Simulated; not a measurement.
# How long does CCSDT(Q) take for HfH4?

HfH4 has 5 atoms, and is taken here with a charge of +1 and with spin multiplicity 2. A run at the CCSDT(Q)/def2-TZVPP level (112 basis functions) took 47 s, on one NVIDIA H100 GPU and 2 threads of an AMD EPYC 7R13 (Zen 3). Every run below took under a minute.

Neighbour distances: Hf–H 1.85 Å. Single points, run with an electronic-structure code. Settings: def2-TZVPP (112 functions); unrestricted; core potential.

| Method | Energy (hartree) | Correlation energy (hartree) | Wall time | Hardware | Notes |
| --- | --- | --- | --- | --- | --- |
| PBE | −49.95222 | – | 24 s | 1 × NVIDIA H100 + 2 threads, AMD EPYC 7R13 (Zen 3) |  |
| r²SCAN | −49.95569 | – | 28 s | 1 × NVIDIA H100 + 2 threads, AMD EPYC 7R13 (Zen 3) | also forces |
| HF | −49.35813 | – | 2.5 s | 1 thread, AMD EPYC 7R13 (Zen 3) |  |
| B3LYP | −49.96770 | – | 31 s | 1 × NVIDIA H100 + 2 threads, AMD EPYC 7R13 (Zen 3) |  |
| PBE0 | −49.91334 | – | 25 s | 1 × NVIDIA H100 + 2 threads, AMD EPYC 7R13 (Zen 3) | also forces |
| r²SCAN0 | −49.90376 | – | 23 s | 1 × NVIDIA H100 + 2 threads, AMD EPYC 7R13 (Zen 3) |  |
| B2PLYP | −49.74918 | – | 23 s | 1 × NVIDIA H100 + 2 threads, AMD EPYC 7R13 (Zen 3) | 4 frozen orbitals |
| RPA@PBE | −49.63591 | −0.32957 | 45 s | 1 × NVIDIA H100 + 2 threads, AMD EPYC 7R13 (Zen 3) | 4 frozen orbitals |
| CCSD(T) | −49.49007 | −0.13194 | 25 s | 1 × NVIDIA H100 + 2 threads, AMD EPYC 7R13 (Zen 3) | 4 frozen orbitals; also forces |
| CCSDT(Q) | −49.49116 | −0.13303 | 47 s | 1 × NVIDIA H100 + 2 threads, AMD EPYC 7R13 (Zen 3) | 4 frozen orbitals |

No ratio to PBE is drawn for the higher levels, because of different settings or searches for a lower state. CCSDT(Q) lies 1.09 millihartree below CCSD(T). The T1 diagnostic reaches 0.061, so coupled cluster is less dependable here than usual.

The CCSDT(Q) run was launched with `dft run in.yaml --threads 2 --pin off --events-out ev --progress --plain --max-ram 24576MiB --backend cuda --devices 0, --max-vram 18GiB`.

Each time is the wall time of a single run on a host shared with other jobs, which makes it rough. Other jobs may have used the GPU too. The program was a development build of December 2026, and later builds may differ in speed. Unless noted, its times include a search for a lower state from other starts. The results hold for the settings shown, and need not be converged.
